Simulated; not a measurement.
# What HF and r²SCAN cost for C2H5Cl2Ga

C2H5Cl2Ga has 10 atoms, and is taken here as neutral and with spin multiplicity 1. A run at the r²SCAN-D4/def2-SVP level (121 basis functions) took 3.6 s, on 2 threads of an Intel Xeon Platinum 8259CL (Cascade Lake). Every run below took under ten seconds.

Neighbour distances include: Ga–Cl 2.37 to 2.59 Å, Ga–C 2.02 Å, C–Cl 1.82 to 1.85 Å, Ga–H 1.54 Å. Single points, computed with an electronic-structure code. Each one ran with 2 threads of an Intel Xeon Platinum 8259CL (Cascade Lake).

| Method | Basis | Energy (hartree) | HOMO–LUMO gap (eV) | Wall time | Notes |
| --- | --- | --- | --- | --- | --- |
| r²SCAN-D4 | def2-SVP (121 functions) | −2923.73167 | 5.48 | 3.6 s | no search from other starts |
| HF | STO-3G (51 functions) | −2887.73963 | – | 0.75 s |  |

No ratio is drawn from the two times, since the runs differ in settings.

The r²SCAN-D4/def2-SVP run was launched with `dft run input.yaml --threads 2 --pin off --max-ram 5220MiB --events-out events.jsonl --progress --plain --runs-dir runs`.

Times are wall-clock times, each measured once on a host shared with other jobs, which makes it rough. The program was a development build of December 2026, and later builds may differ in speed. Unless noted, its times include a search for a lower state from other starts. Results belong to these settings; their convergence is not shown here.
